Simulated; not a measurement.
# What PBE and PBE0 cost for SnO6I2F2

The system is a periodic cell of composition SnO6I2F2. A run at the PBE0 level (22 atoms, 4×2×2 k mesh) took 3.1 min, on 6 threads of an Intel Xeon Platinum 8375C (Ice Lake). Every run below took under ten minutes.

Starting cell: 22 atoms, space group P2_1, edges of 5.436, 9.910 and 6.281 Å, angles of 90°, 105.4° and 90°, 14.83 Å³ per atom. Relaxations of cell and atoms, computed with an electronic-structure code. Settings: a 4×2×4 k mesh; no spin polarisation. Each one ran with 6 threads of an Intel Xeon Platinum 8375C (Ice Lake).
- PBE (plane waves to 420 eV with PAW (an earlier set)): 8.0 min; relaxed volume 16.31 Å³/atom, gap 3.27 eV
- PBEsol (plane waves to 420 eV with PAW (an earlier set)): 4.3 min; relaxed volume 14.82 Å³/atom, gap 3.37 eV
- r²SCAN (plane waves to 500 eV with PAW (an earlier set)): 4.7 min; relaxed volume 15.02 Å³/atom, gap 4.04 eV

No ratio to PBE is drawn for r²SCAN, since the runs differ in settings.

Another cell: 22 atoms, space group P2_1, edges of 5.458, 10.065 and 6.223 Å, angles of 90°, 104.9° and 90°, 15.02 Å³ per atom. Single point with forces, stress, DOS, Bader charges, populations and fields on a grid, run with an electronic-structure code. Settings: plane waves to 420 eV with PAW (an earlier set); a 4×2×2 k mesh; no spin polarisation. PBE0 took 3.1 min on 6 threads of an Intel Xeon Platinum 8375C (Ice Lake). Result: gap 5.71 eV, pressure −1.3 GPa, largest force 0.633 eV/Å.

The forces show that the atoms are well away from equilibrium.

The PBE0 run was launched with `dft run input.yaml --threads 6 --pin off --max-ram 14336MiB --backend cpu --events-out ev --progress --plain --runs-dir out`.

Each time is the wall time of a single run on a shared host, where other jobs can slow it. The times of the program are those of a development build of December 2026. Gaps are read on the k mesh, which can miss the band edges. The results hold for the settings shown, and need not be converged.
